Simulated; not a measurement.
Timings for C2H10NO4Ta: PBE, CCSD(T) and more

C2H10NO4Ta has 18 atoms, and is taken here with a charge of +1 and with spin multiplicity 2. A run at the CCSD(T)/def2-TZVPP level (413 basis functions) needed 5.8 min, on one NVIDIA H100 GPU and 4 threads of an AMD EPYC 7R13 (Zen 3).

Neighbour distances include: Ta–O 1.93 to 1.95 Å, Ta–N 1.97 Å, Ta–C 3.01 to 3.02 Å, C–N 1.45 Å. Single points, computed with an electronic-structure code. Settings: unrestricted; core potential. Hardware for each run: one NVIDIA H100 GPU and 4 threads of an AMD EPYC 7R13 (Zen 3).

Method     Basis                       Energy (hartree)  Correlation energy (hartree)  Wall time  Notes
PBE-D4     def2-TZVPP (413 functions)  −494.59788        –                             14 s
r²SCAN-D4  def2-TZVPP (413 functions)  −494.85974        –                             12 s
B3LYP-D4   def2-TZVPP (413 functions)  −495.08330        –                             9.0 s
PBE0-D4    def2-TZVPP (413 functions)  −494.54792        –                             7.5 s
ωB97M-V    def2-TZVPP (413 functions)  −494.78426        –                             14 s
B2PLYP     def2-TZVPP (413 functions)  −494.61399        –                             12 s       7 frozen orbitals
MP2        def2-QZVPP (780 functions)  −494.09163        −2.06888                      10 s       7 frozen orbitals
CCSD(T)    def2-TZVPP (413 functions)  −494.01334        −2.01133                      5.8 min    7 frozen orbitals

No ratio to PBE-D4/def2-TZVPP is drawn for the higher levels, because of different settings or searches for a lower state.

The CCSD(T)/def2-TZVPP run was launched with:
    dft run in.yaml --threads 4 --pin off --events-out ev --progress --plain --max-ram 66560MiB --backend cuda --devices 0, --max-vram 37GiB

Each time is the wall time of a single run on a shared host, where other jobs can slow it. Other jobs may have used the GPU too. The times of the program are those of a development build of December 2026. Unless noted, its times include a search for a lower state from other starts. Results belong to these settings; their convergence is not shown here.
